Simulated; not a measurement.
# Timings for CH2OSi2: HF and r²SCAN

CH2OSi2 has 6 atoms, and is taken here with a charge of −1 and with spin multiplicity 2. A run at the r²SCAN-D4/def2-SVPD level (107 basis functions) took 1.8 s, on 2 threads of an Intel Xeon 6975P-C (Granite Rapids).

Neighbour distances: Si–O 1.53 Å, Si–C 1.80 to 1.83 Å, C–H 1.10 Å. No bond of normal length joins CHOSi2 and H, which come within 2.08 Å. Single points, computed with an electronic-structure code. Settings: unrestricted. Hardware for each run: 2 threads of an Intel Xeon 6975P-C (Granite Rapids).
- r²SCAN-D4 (def2-SVPD, 107 functions; no search from other starts): 1.8 s; energy −693.09610 hartree
- HF (STO-3G, 30 functions): 0.46 s; energy −683.19811 hartree

No ratio is drawn from the two times, since the runs differ in settings. ⟨S²⟩ of the unrestricted determinant reaches 1.34, against 0.75 for a pure spin state.

The r²SCAN-D4/def2-SVPD run was launched with `dft run input.yaml --threads 2 --pin off --max-ram 4350MiB --events-out events.jsonl --progress --plain --runs-dir runs`.

Times are wall-clock times, each measured once on a shared host, where other jobs can slow it. The times of the program are those of a development build of December 2026. Unless noted, its times include a search for a lower state from other starts. The results hold for the settings shown, and need not be converged.
